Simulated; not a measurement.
# Li2Si2 at 3 levels of theory: results, times and hardware

Li2Si2 has 4 atoms, and is taken here as neutral and with spin multiplicity 3, which need not be its ground state. A run at the PBE0-D4/def2-TZVP level (102 basis functions) finished in 1.8 s, on 4 threads of an Arm Neoverse V1. Every run below took under ten seconds.

Neighbour distances: Si–Si 2.11 Å, Li–Si 2.69 Å. Single points, computed with an electronic-structure code. Settings: def2-TZVP (102 functions); unrestricted; no search from other starts. Hardware for each run: 4 threads of an Arm Neoverse V1.

| Method | Energy (hartree) | Wall time | Notes |
| --- | --- | --- | --- |
| PBE-D4 | −593.63269 | 1.4 s | started from an earlier run |
| r²SCAN-D4 | −593.90247 | 3.7 s | started from an earlier run |
| PBE0-D4 | −593.68597 | 1.8 s |  |

No ratio to PBE-D4 is drawn for r²SCAN-D4 or PBE0-D4, because of different settings or a start from an earlier run.

The PBE0-D4 run was launched with `dft run in.yaml --threads 4 --pin off --events-out ev --progress --plain --max-ram 3916MiB`.

Each time is the wall time of a single run on a shared host, where other jobs can slow it. The program was a development build of December 2026, and later builds may differ in speed. The results hold for the settings shown, and need not be converged.
